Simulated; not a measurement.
# How long does r²SCAN take for CH6BGaS?

CH6BGaS has 10 atoms, and is taken here as neutral and with spin multiplicity 1. A run at the r²SCAN-D4/def2-SVP level (108 basis functions) finished in 3.6 s, on 2 threads of an Arm Neoverse N1. Every run below took under ten seconds.

Neighbour distances include: Ga–S 2.38 Å, B–S 1.76 Å, B–C 1.59 Å, C–H 1.09 to 1.10 Å. No bond of normal length joins CH4BGaS, H and H, which come within 0.81 Å. Single points, computed with an electronic-structure code. Each run used 2 threads of an Arm Neoverse N1.

| Method | Basis | Energy (hartree) | Wall time | Notes |
| --- | --- | --- | --- | --- |
| r²SCAN-D4 | def2-SVP (108 functions) | −2389.13104 | 3.6 s | no search from other starts |
| HF | STO-3G (43 functions) | −2359.27705 | 1.4 s |  |

No cost ratio is given, since the runs differ in settings.

The r²SCAN-D4/def2-SVP run was launched with `dft run input.yaml --threads 2 --pin off --max-ram 4350MiB --events-out events.jsonl --progress --plain --runs-dir runs`.

Times are wall-clock times, each measured once on a host shared with other jobs, which makes it rough. The times of the program are those of a development build of December 2026. Unless noted, its times include a search for a lower state from other starts. Results belong to these settings; their convergence is not shown here.
